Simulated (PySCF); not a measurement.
What TPSS and MP2 cost for CH5BrGa

CH5BrGa (SMILES [CH3][GaH2-][Br]) has 8 atoms, and is taken here with a charge of −1 and with spin multiplicity 1. A run at the MP2/def2-TZVP level (157 basis functions) took 4.8 min in PySCF, on 1 thread of an Intel Xeon at 2.5 GHz (Skylake/Cascade Lake). Every run below took under five minutes.

Neighbour distances: Ga–Br 2.31 Å, Ga–C 2.03 Å, Ga–H 1.57 Å, C–H 1.10 Å. Single points with forces, computed with PySCF 2.14.0. Hardware for each run: 1 thread of an Intel Xeon at 2.5 GHz (Skylake/Cascade Lake).

Method  Basis                      Energy (hartree)  Correlation energy (hartree)  HOMO–LUMO gap (eV)  Wall time  Notes
TPSS    STO-3G (46 functions)      −4488.83458       –                             2.67                55 s
HF      def2-SVP (103 functions)   −4535.93218       –                             13.44               38 s
B3LYP   def2-SVPD (139 functions)  −4539.73008       –                             5.78                2.6 min
M06-2X  def2-TZVP (157 functions)  −4540.24980       –                             9.24                4.6 min
PBE0    def2-SVP (103 functions)   −4539.02908       –                             7.88                2.3 min
MP2     def2-TZVP (157 functions)  −4537.24960       −0.70603                      –                   4.8 min    19 frozen orbitals

On like hardware and at like settings, MP2/def2-TZVP took about as long as M06-2X/def2-TZVP. The highest filled level lies above zero in at least one run, where the extra charge is then held only by the finite basis. A busy host probably lengthened the run of PBE0/def2-SVP.

The MP2/def2-TZVP run was launched with:
    OMP_NUM_THREADS=1 python input.py

Each time is the wall time of a single run on a host shared with other jobs, which makes it rough. Results belong to these settings; their convergence is not shown here.
